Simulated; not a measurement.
Timings for Ni16Al15: PBE and r²SCAN

The system is a supercell of composition Ni16Al15. A run at the r²SCAN level (31 atoms, 2×2×2 k mesh) took 3.7 s, on one NVIDIA H100 GPU and 2 threads of an AMD EPYC 7R13 (Zen 3).

Cell: 31 atoms, edges of 8.179 Å, angles of 60°, 12.48 Å³ per atom. Single points with forces, run with an electronic-structure code. Settings: no spin polarisation. Each one ran with one NVIDIA H100 GPU and 2 threads of an AMD EPYC 7R13 (Zen 3).

Method  Basis                         k mesh  Gap (eV)  Largest force (eV/Å)  Wall time
PBE     PAW (an earlier set), 420 eV  4×4×4   none      0.083                 7.6 s
r²SCAN  PAW (an earlier set), 500 eV  2×2×2   none      0.081                 3.7 s

No ratio is drawn from the two times, since the runs differ in settings.

Times are wall-clock times, each measured once on a shared host, where other jobs can slow it. Other jobs may have used the GPU too. The program was a development build of December 2026, and later builds may differ in speed. The 2×2×2 mesh is coarse, and a denser one would cost more. Results belong to these settings; their convergence is not shown here.
